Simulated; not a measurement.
What r²SCAN and CCSD(T) cost for C6H9N

C6H9N (SMILES Cc1cc[nH]c1C) has 16 atoms, and is taken here as neutral and with spin multiplicity 1. A run at the CCSD(T)/def2-SVP level (143 basis functions) needed 15 s, on 2 threads of an Intel Xeon 6975P-C (Granite Rapids). Every run below took under a minute.

Neighbour distances: C–N 1.37 Å, C–C 1.38 to 1.49 Å, N–H 1.01 Å, C–H 1.09 to 1.10 Å. Single points, run with an electronic-structure code. Each run used 2 threads of an Intel Xeon 6975P-C (Granite Rapids).

Method   Basis                       Energy (hartree)  Correlation energy (hartree)  Wall time  Notes
MP2      def2-TZVPP (343 functions)  −288.18989        −1.19766                      9.0 s      7 frozen orbitals
CCSD(T)  def2-SVP (143 functions)    −287.75767        −1.07725                      15 s       7 frozen orbitals

No cost ratio is given, since the runs differ in settings.

Another geometry was used too. Neighbour distances: C–N 1.36 Å, C–C 1.37 to 1.49 Å, N–H 1.01 Å, C–H 1.07 to 1.09 Å. Single point, computed with an electronic-structure code. Settings: def2-SVP (143 functions); no search from other starts. r²SCAN-D4 took 1.5 s on 2 threads of an Intel Xeon 6975P-C (Granite Rapids). Result: energy −288.42376 hartree, HOMO–LUMO gap 5.36 eV.

The CCSD(T)/def2-SVP run was launched with:
    dft run input.yaml --threads 2 --pin off --max-ram 5220MiB --events-out events.jsonl --progress --plain --runs-dir runs

Each time is the wall time of a single run on a host shared with other jobs, which makes it rough. The program was a development build of December 2026, and later builds may differ in speed. Unless noted, its times include a search for a lower state from other starts. Results belong to these settings; their convergence is not shown here.
